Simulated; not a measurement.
# Timings for Be32HS32: PBEsol and HSE06

The system is a supercell of composition Be32HS32 with a charge of +1 per cell. A run at the HSE06 level (65 atoms, 1×1×1 shifted k mesh) took 8.4 s, on one NVIDIA GB200 GPU and 8 threads of an Arm Neoverse V2.

Cell: 65 atoms, edges of 9.676 Å, angles of 90°, 13.94 Å³ per atom. Single point with forces, populations and analysis of states, computed with an electronic-structure code. Settings: plane waves to 420 eV with PAW; a 1×1×1 shifted k mesh; no spin polarisation; symmetry off. HSE06 took 8.4 s on one NVIDIA GB200 GPU and 8 threads of an Arm Neoverse V2. Result: largest force 0.629 eV/Å.

At one k point in this cell, the results of HSE06 may be off. The forces show that the atoms are well away from equilibrium.

Starting cell: 65 atoms, edges of 9.676 Å, angles of 90°, 13.94 Å³ per atom. Its atoms' positions may differ from those above. Relaxation of the atoms, computed with an electronic-structure code. Further output: populations. Settings: plane waves to 420 eV with PAW; a 1×1×1 shifted k mesh; no spin polarisation; symmetry off. PBEsol took 8.6 s on one NVIDIA GB200 GPU and 8 threads of an Arm Neoverse V2. Result: gap 3.10 eV.

The HSE06 run was launched with `dft run in.yaml --threads 8 --pin off --max-ram 118750MiB --runs-dir r --events-out ev --progress --plain --backend cuda --devices 0, --max-vram 170GiB`.

Times are wall-clock times, each measured once on a host shared with other jobs, which makes it rough. Other jobs may have used the GPU too. The times of the program are those of a development build of December 2026. Gaps lie between the cell's highest filled and lowest empty level on the k mesh. The results hold for the settings shown, and need not be converged.
